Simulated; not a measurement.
# What PBE and CCSD(T) cost for Zn2F2

Zn2F2 has 4 atoms, and is taken here with a charge of +1 and with spin multiplicity 4, which need not be its ground state. A run at the CCSD(T)/def2-SVP level (90 basis functions) took 6.5 s, on 4 threads of an Arm Neoverse V1, building on an earlier run.

Neighbour distances: Zn–F 2.14 Å. Single points, computed with an electronic-structure code. Settings: unrestricted; no search from other starts; started from an earlier run. Hardware for each run: 4 threads of an Arm Neoverse V1.

| Method | Basis | Energy (hartree) | Correlation energy (hartree) | Wall time | Notes |
| --- | --- | --- | --- | --- | --- |
| BLYP-D4 | def2-TZVP (158 functions) | −3758.36799 | – | 3.1 s |  |
| PBE-D4 | def2-TZVP (158 functions) | −3757.47347 | – | 2.8 s |  |
| r²SCAN-D4 | def2-TZVP (158 functions) | −3758.08544 | – | 7.0 s |  |
| HF | def2-TZVP (158 functions) | −3754.25796 | – | 3.8 s |  |
| BHLYP-D4 | def2-TZVP (158 functions) | −3758.04348 | – | 5.0 s |  |
| HSE06-D4 | def2-TZVP (158 functions) | −3757.49285 | – | 4.3 s |  |
| PBE0-D4 | def2-TZVP (158 functions) | −3757.50348 | – | 4.4 s |  |
| MP2 | def2-TZVP (158 functions) | −3755.49965 | −1.24169 | 4.4 s | 20 frozen orbitals |
| RPA@PBE | def2-TZVP (158 functions) | −3755.88274 | −1.72996 | 4.8 s | 20 frozen orbitals |
| CCSD(T) | def2-SVP (90 functions) | −3754.43002 | −0.90168 | 6.5 s | 20 frozen orbitals |

No ratio to PBE-D4/def2-TZVP is drawn for the higher levels, because of different settings or a start from an earlier run.

The CCSD(T)/def2-SVP run was launched with `dft run in.yaml --threads 4 --pin off --events-out ev --progress --plain --max-ram 3916MiB`.

Each time is the wall time of a single run on a shared host, where other jobs can slow it. The program was a development build of December 2026, and later builds may differ in speed. The results hold for the settings shown, and need not be converged.
